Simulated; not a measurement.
# W18Se35Br at 3 levels of theory: results, times and hardware

The system is a supercell of composition W18Se35Br with a charge of +1 per cell. A run at the HSE06 level (54 atoms, 1×1×1 shifted k mesh) took 44 s, on one NVIDIA H100 GPU and 2 threads of an AMD EPYC 7R13 (Zen 3), building on an earlier run. Every run below took under a minute.

Cell: 54 atoms, edges of 9.750, 9.750 and 12.826 Å, angles of 90°, 90° and 120°, 19.55 Å³ per atom. Single points with forces, run with an electronic-structure code. Settings: a 1×1×1 shifted k mesh; no spin polarisation. Each run used one NVIDIA H100 GPU and 2 threads of an AMD EPYC 7R13 (Zen 3).
- PBE (plane waves to 550 eV with PAW (an earlier set)): 8.7 s; gap 1.52 eV, largest force 0.027 eV/Å
- r²SCAN (plane waves to 500 eV with PAW (an earlier set)): 11 s; gap 1.66 eV, largest force 0.386 eV/Å
- HSE06 (plane waves to 420 eV with PAW (an earlier set); started from an earlier run; also populations and analysis of states): 44 s; largest force 0.571 eV/Å

No ratio to PBE is drawn for r²SCAN or HSE06, since the runs differ in settings. At one k point in this cell, the results of HSE06 may be off.

Each time is the wall time of a single run on a shared host, where other jobs can slow it. Other jobs may have used the GPU too. The times of the program are those of a development build of December 2026. Gaps lie between the cell's highest filled and lowest empty level on the k mesh. The 1×1×1 mesh is coarse, and a denser one would cost more. Results belong to these settings; their convergence is not shown here.
